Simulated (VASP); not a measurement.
# Timings for Pt3Bi: PBE, r²SCAN and more

The system is a crystal of composition Pt3Bi. A run at the r²SCAN level (4 atoms, 9×9×9 k mesh) needed 17 min in VASP, with 1 MPI rank on an AMD EPYC 7R43 (Zen 3).

Cell: 4 atoms, space group I4/mmm, edges of 5.238 Å, angles of 134°, 134° and 67.1°, 18.28 Å³ per atom. Single points with forces and stress, run with VASP 6.6.1. Settings: no spin polarisation.

| Method | Basis | k mesh | Gap (eV) | Pressure (GPa) | Wall time | Hardware |
| --- | --- | --- | --- | --- | --- | --- |
| LDA | PAW (Bi_d, Pt), 520 eV | 8×8×8 | none | −10.8 | 2.4 min | 1 MPI rank, Intel Xeon Platinum 8259CL (Cascade Lake) |
| PBE | PAW (Bi_d, Pt), 500 eV | 6×6×6 | none | 0.0 | 60 s | 1 MPI rank, Intel Xeon |

No ratio is drawn from the two times, since the runs differ in hardware and settings.

Another cell: 4 atoms, space group I4/mmm, edges of 4.297, 4.297 and 4.932 Å, angles of 64.2°, 64.2° and 90°, 17.93 Å³ per atom. Single point with forces and stress, run with VASP 6.6.1. Settings: plane waves to 520 eV with PAW (Bi_d, Pt); a 9×9×9 k mesh; no spin polarisation. r²SCAN took 17 min with 1 MPI rank on an AMD EPYC 7R43 (Zen 3). Result: no gap, pressure −0.4 GPa.

The time of r²SCAN includes a first step with PBE, which took 3.3 min.

Each step of the r²SCAN run was launched with `mpirun -np 1 vasp_std > vasp.out`.

Each time is the wall time of a single run on a shared host, where other jobs can slow it. Results belong to these settings; their convergence is not shown here.
